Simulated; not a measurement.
# C6H12CuN2O4 at 8 levels of theory: results, times and hardware

C6H12CuN2O4 has 25 atoms, and is taken here as neutral and with spin multiplicity 2. A run at the RPA@PBE/def2-TZVP level (489 basis functions) finished in 8.0 s, on one NVIDIA H100 GPU and 2 threads of an AMD EPYC 7R13 (Zen 3), building on an earlier run.

Neighbour distances include: Cu–O 2.04 Å, Cu–N 2.32 Å, C–O 1.27 Å, C–C 1.41 Å. Single points, computed with an electronic-structure code. Settings: unrestricted; no search from other starts. Each run used one NVIDIA H100 GPU and 2 threads of an AMD EPYC 7R13 (Zen 3).

| Method | Basis | Energy (hartree) | Correlation energy (hartree) | Wall time | Notes |
| --- | --- | --- | --- | --- | --- |
| PBE-D4 | def2-TZVP (489 functions) | −2286.15129 | – | 6.5 s | density fitting; started from an earlier run; also forces |
| r²SCAN-D4 | def2-TZVP (489 functions) | −2286.77562 | – | 7.0 s | density fitting; started from an earlier run |
| HF | STO-3G (90 functions) | −2254.77508 | – | 1.9 s |  |
| PBE0-D4 | def2-TZVP (489 functions) | −2286.14865 | – | 6.0 s | density fitting; started from an earlier run |
| ωB97M-V | def2-TZVP (489 functions) | −2286.78312 | – | 11 s | density fitting; started from an earlier run |
| PBE-QIDH | def2-TZVP (489 functions) | −2285.72318 | – | 7.5 s | 21 frozen orbitals; density fitting; started from an earlier run |
| MP2 | def2-TZVP (489 functions) | −2284.48957 | −2.65413 | 5.5 s | 21 frozen orbitals; started from an earlier run |
| RPA@PBE | def2-TZVP (489 functions) | −2285.73352 | −4.18736 | 8.0 s | 21 frozen orbitals; started from an earlier run |

No ratio to PBE-D4/def2-TZVP is drawn for the higher levels, since the runs differ in settings. ⟨S²⟩ of the unrestricted determinant reaches 2.04, against 0.75 for a pure spin state.

The RPA@PBE/def2-TZVP run was launched with `dft run in.yaml --threads 2 --pin off --events-out ev --progress --plain --max-ram 22528MiB --backend cuda --devices 0, --max-vram 18GiB`.

Each time is the wall time of a single run on a shared host, where other jobs can slow it. Other jobs may have used the GPU too. The times of the program are those of a development build of December 2026. Results belong to these settings; their convergence is not shown here.
